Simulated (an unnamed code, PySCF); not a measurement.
# C4H11PSSi at 3 levels of theory: results, times and hardware

C4H11PSSi (SMILES CS[SiH](P)C1CC1) has 18 atoms, and is taken here as neutral and with spin multiplicity 1. An NMR calculation at the PBE0/pcSseg-1 level (195 basis functions) took 35 s in PySCF, on 1 thread of an Intel Xeon Platinum 8375C (Ice Lake).

Neighbour distances include: Si–S 2.16 Å, Si–P 2.25 Å, C–S 1.82 Å, Si–C 1.88 Å. NMR calculations, run with PySCF 2.14.0 (with in-house routines). Settings: pcSseg-1 (195 functions); density fitting. Hardware for each run: 1 thread of an Intel Xeon Platinum 8375C (Ice Lake).

| Method | Mean C shielding (ppm) | Mean H shielding (ppm) | HOMO–LUMO gap (eV) | Wall time | Notes |
| --- | --- | --- | --- | --- | --- |
| KT2 | 178.2 | 30.07 | 4.57 | 45 s |  |
| PBE0 | 180.4 | 30.22 | 6.71 | 35 s | also field gradients |

No ratio is drawn from the two times, since the runs differ in settings.

Another geometry was used too. Neighbour distances include: Si–S 2.16 Å, Si–P 2.26 Å, C–S 1.81 Å, Si–C 1.88 Å. Single point, run with the unnamed code. Settings: def2-SVP (165 functions); no search from other starts. r²SCAN-D4 result: energy −1187.46874 hartree.

The r²SCAN-D4/def2-SVP run was launched with `dft run input.yaml --threads 4 --pin off --max-ram 7830MiB --events-out events.jsonl --progress --plain --runs-dir runs`.

Times are wall-clock times, each measured once on a host shared with other jobs, which makes it rough. The unnamed code was a development build of December 2026. Results belong to these settings; their convergence is not shown here.
